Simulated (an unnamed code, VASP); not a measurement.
# Ti3Al11 at 2 levels of theory: results, times and hardware

The system is a slab of composition Ti3Al11. A relaxation of the atoms at the r²SCAN level (14 atoms, 9×9×1 k mesh) finished in 6.3 min in the unnamed code, on 1 thread of an Intel Xeon Platinum 8259CL (Cascade Lake).

Cell: 14 atoms, edges of 3.845, 3.845 and 27.934 Å, angles of 90°. Single point with forces, stress and fields on a grid, run with VASP 6.6.1. Settings: plane waves to 520 eV with PAW (Al, Ti_sv); a 9×9×1 k mesh; no spin polarisation; PBE. Result: no gap, largest force 0.018 eV/Å.

Another structure of this composition, at the start: 14 atoms, edges of 3.824, 3.824 and 27.846 Å, angles of 90°. Relaxation of the atoms, run with the unnamed code. Further output: fields on a grid. Settings: plane waves to 500 eV with PAW; a 9×9×1 k mesh; no spin polarisation. r²SCAN took 6.3 min on 1 thread of an Intel Xeon Platinum 8259CL (Cascade Lake). Result: no gap.

The r²SCAN run was launched with `dft run input.yaml --threads 1 --pin off --max-ram 2560MiB --backend cpu --events-out ev --progress --plain --runs-dir out`.

Times are wall-clock times, each measured once on a shared host, where other jobs can slow it. The unnamed code was a development build of December 2026, and later builds may differ in speed. The results hold for the settings shown, and need not be converged.
